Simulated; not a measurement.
# How long does r²SCAN take for CH2BFGa?

CH2BFGa has 6 atoms, and is taken here with a charge of +1 and with spin multiplicity 1. A run at the r²SCAN-D4/def2-SVP level (84 basis functions) took 4.2 s, on 1 thread of an Intel Xeon at 2.5 GHz (Skylake/Cascade Lake). Every run below took under ten seconds.

Neighbour distances: C–F 1.42 Å, B–C 1.39 Å, C–H 1.09 Å, B–H 1.14 Å. No bond of normal length joins CH2BF and Ga, which come within 2.30 Å. Single points, run with an electronic-structure code. Hardware for each run: 1 thread of an Intel Xeon at 2.5 GHz (Skylake/Cascade Lake).
- r²SCAN-D4 (def2-SVP, 84 functions; no search from other starts): 4.2 s; energy −2088.02954 hartree, HOMO–LUMO gap 2.31 eV
- HF (STO-3G, 35 functions): 4.5 s; energy −2061.51826 hartree

No ratio is drawn from the two times, since the runs differ in settings.

The r²SCAN-D4/def2-SVP run was launched with `dft run input.yaml --threads 1 --pin off --max-ram 2610MiB --events-out events.jsonl --progress --plain --runs-dir runs`.

Times are wall-clock times, each measured once on a shared host, where other jobs can slow it. The program was a development build of December 2026, and later builds may differ in speed. Unless noted, its times include a search for a lower state from other starts. Results belong to these settings; their convergence is not shown here.
